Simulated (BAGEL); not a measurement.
# How long does B3LYP take for SiNH2Cl2?

SiNH2Cl2 has 6 atoms, and is taken here with a charge of +1 and with spin multiplicity 1. A run at the B3LYP/def2-SVPD level (114 basis functions) took 30 s in BAGEL, on 1 thread of an Arm Neoverse V2. Every run below took under a minute.

Neighbour distances: Si–Cl 2.06 Å, Si–N 1.70 Å, N–H 1.01 Å. Single points, run with BAGEL 1.2.2. Settings: def2-SVPD (114 functions); density fitting with qzvpp-jkfit. Each run used 1 thread of an Arm Neoverse V2.

| Method | Energy (hartree) | HOMO–LUMO gap (eV) | Wall time |
| --- | --- | --- | --- |
| HF | −1262.93629 | 10.74 | 3.3 s |
| B3LYP | −1265.27342 | 3.95 | 30 s |
| PBE0 | −1264.74187 | 4.41 | 16 s |

At the same numerical settings on the same kind of machine, PBE0 took about 4.7 times as long as HF.

The B3LYP run was launched with `BAGEL_NUM_THREADS=1 BAGEL dft.json > dft.out`.

Each time is the wall time of a single run on a shared host, where other jobs can slow it. Results belong to these settings; their convergence is not shown here.
